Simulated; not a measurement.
C2H8BIn at 11 levels of theory: results, times and hardware

C2H8BIn (SMILES BC[CH2][InH2]) has 12 atoms, and is taken here as neutral and with spin multiplicity 1. A run at the CCSD(T)/def2-TZVPP level (255 basis functions) needed 2.5 min, on 4 threads of an AMD EPYC 7B13 (Zen 3). Every run below took under five minutes.

Neighbour distances include: In–C 2.17 Å, C–C 1.53 Å, B–C 1.54 Å, In–H 1.73 to 1.74 Å. Single points, computed with an electronic-structure code. Settings: core potential. Hardware for each run: 4 threads of an AMD EPYC 7B13 (Zen 3).

Method     Basis                       Energy (hartree)  Correlation energy (hartree)  HOMO–LUMO gap (eV)  Dipole (D)  Wall time  Notes
LDA        def2-TZVPP (255 functions)  −294.58418        –                             3.21                –           1.1 s
revPBE-D4  def2-TZVPP (255 functions)  −296.02246        –                             3.39                –           1.8 s
B97M-V     def2-TZVPP (255 functions)  −296.00322        –                             3.85                –           7.5 s
r²SCAN-D4  def2-TZVPP (255 functions)  −295.98292        –                             3.93                1.50        3.8 s      also forces
BHLYP-D4   def2-TZVPP (255 functions)  −295.84777        –                             7.44                –           2.7 s
HSE06-D4   def2-TZVPP (255 functions)  −295.83838        –                             4.68                –           2.7 s
PBE0-D4    def2-TZVPP (255 functions)  −295.84801        –                             5.45                –           2.4 s
PBE-QIDH   def2-TZVPP (255 functions)  −295.62244        –                             –                   –           7.0 s      7 frozen orbitals
MP2        def2-QZVPP (493 functions)  −295.23900        −0.97109                      –                   –           20 s       7 frozen orbitals
RPA@PBE    def2-TZVPP (255 functions)  −295.45785        −1.24794                      –                   –           5.0 s      7 frozen orbitals
CCSD(T)    def2-TZVPP (255 functions)  −295.08497        −0.82362                      –                   –           2.5 min    7 frozen orbitals

On like hardware and at like settings, PBE-QIDH/def2-TZVPP took about 6.1 times as long as LDA/def2-TZVPP, RPA@PBE/def2-TZVPP about 4.4 times and CCSD(T)/def2-TZVPP about 130 times. No ratio to LDA/def2-TZVPP is drawn for r²SCAN-D4/def2-TZVPP or MP2/def2-QZVPP, since the runs differ in settings.

The CCSD(T)/def2-TZVPP run was launched with:
    dft run in.yaml --threads 4 --pin off --events-out ev --progress --plain --max-ram 10444MiB

Times are wall-clock times, each measured once on a host shared with other jobs, which makes it rough. The program was a development build of December 2026, and later builds may differ in speed. Unless noted, its times include a search for a lower state from other starts. Results belong to these settings; their convergence is not shown here.
